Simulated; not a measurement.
# What HF and r²SCAN cost for C2NP

C2NP (SMILES [C]=C1N=P1) has 4 atoms, and is taken here as neutral and with spin multiplicity 1. A run at the r²SCAN-D4/def2-SVP level (60 basis functions) took 2.8 s, on 1 thread of an AMD EPYC (Zen 3).

Neighbour distances: P–N 1.55 Å, C–P 1.89 Å, C–N 1.41 Å, C–C 1.26 Å. Single points, run with an electronic-structure code. Each one ran with 1 thread of an AMD EPYC (Zen 3).

| Method | Basis | Energy (hartree) | Wall time | Notes |
| --- | --- | --- | --- | --- |
| r²SCAN-D4 | def2-SVP (60 functions) | −471.77327 | 2.8 s | no search from other starts |
| HF | STO-3G (24 functions) | −465.19154 | 0.63 s |  |

No ratio is drawn from the two times, since the runs differ in settings.

The r²SCAN-D4/def2-SVP run was launched with `dft run input.yaml --threads 1 --pin off --max-ram 2610MiB --events-out events.jsonl --progress --plain --runs-dir runs`.

Each time is the wall time of a single run on a host shared with other jobs, which makes it rough. The times of the program are those of a development build of December 2026. Unless noted, its times include a search for a lower state from other starts. The results hold for the settings shown, and need not be converged.
